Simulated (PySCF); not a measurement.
# How long does PBE0 take for C7H19B2N?

C7H19B2N (SMILES CB(C)C1CC[BH2-][N+]1(C)C) has 29 atoms, and is taken here as neutral and with spin multiplicity 1. An NMR calculation at the PBE0/pcSseg-1 level (265 basis functions) needed 2.6 min in PySCF, on 1 thread of an Arm Neoverse N1. Every run below took under five minutes.

Neighbour distances include: C–N 1.47 to 1.51 Å, C–C 1.53 to 1.54 Å, B–N 1.66 Å, B–C 1.57 to 1.63 Å. NMR calculations, run with PySCF 2.14.0 (with in-house routines). Settings: pcSseg-1 (265 functions); density fitting. Each run used 1 thread of an Arm Neoverse N1.
- PBE0 (also field gradients): 2.6 min; mean C shielding 149.2 ppm, mean H shielding 29.51 ppm, HOMO–LUMO gap 5.92 eV
- WP04: 2.4 min; mean C shielding 137.3 ppm, mean H shielding 29.98 ppm, HOMO–LUMO gap 5.26 eV

No cost ratio is given, since the runs differ in settings.

Each time is the wall time of a single run on a host shared with other jobs, which makes it rough. Results belong to these settings; their convergence is not shown here.
